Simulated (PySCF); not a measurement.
# C2H8Cl2OSi2: results and run times by method

C2H8Cl2OSi2 (SMILES C[SiH](Cl)O[SiH](C)Cl) has 15 atoms, and is taken here as neutral and with spin multiplicity 1. An NMR calculation at the PBE0/pcSseg-1 level (187 basis functions) needed 20 s in PySCF, on 1 thread of an Arm Neoverse V2. Every run below took under a minute.

Neighbour distances include: Si–Cl 2.01 Å, Si–O 1.62 Å, Si–C 1.89 Å, Si–H 1.46 Å. NMR calculations, run with PySCF 2.14.0 (with in-house routines). Settings: density fitting. Each one ran with 1 thread of an Arm Neoverse V2.
- B97-2 (def2-SVP, 154 functions): 19 s; mean C shielding 189.9 ppm, mean H shielding 30.24 ppm, HOMO–LUMO gap 9.42 eV
- PBE0 (pcSseg-1, 187 functions): 20 s; mean C shielding 180.6 ppm, mean H shielding 29.94 ppm, HOMO–LUMO gap 9.49 eV

No ratio is drawn from the two times, since the runs differ in settings.

Each time is the wall time of a single run on a shared host, where other jobs can slow it. Results belong to these settings; their convergence is not shown here.
